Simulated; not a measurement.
# The cost of calculations on SnSiH8

SnSiH8 has 10 atoms, and is taken here as neutral and with spin multiplicity 1. A geometry optimisation at the PBE0/def2-TZVP level (135 basis functions) finished in 14 s, on 4 threads of an Arm Neoverse V1. Every run below took under a minute.

Neighbour distances at the start: Sn–Si 2.52 Å, Sn–H 1.71 Å, Si–H 1.49 Å, H–H 0.71 Å. No bond of normal length joins SnSiH6 and H2, which come within 2.32 Å. Geometry optimisation, run with an electronic-structure code. Settings: def2-TZVP (135 functions); core potential. PBE0 took 14 s on 4 threads of an Arm Neoverse V1. Result: energy −508.42415 hartree, dipole 0.28 D.

Neighbour distances at the start: Sn–Si 2.52 Å, Sn–H 1.71 to 1.72 Å, Si–H 1.49 to 1.50 Å, H–H 0.72 Å. No bond of normal length joins SnSiH6 and H2, which come within 2.34 Å. Geometry optimisation, computed with an electronic-structure code. Settings: def2-SVP (84 functions); core potential. r²SCAN-D4 took 11 s on 2 threads of an Intel Xeon Platinum 8488C (Sapphire Rapids). Result: energy −508.48425 hartree, dipole 0.18 D.

The PBE0/def2-TZVP run was launched with `dft run input.yaml --threads 4 --pin off --max-ram 5120MiB --backend cpu --events-out ev --progress --plain --runs-dir out`.

Times are wall-clock times, each measured once on a shared host, where other jobs can slow it. The times of the program are those of a development build of December 2026. Unless noted, its times include a search for a lower state from other starts. Results belong to these settings; their convergence is not shown here.
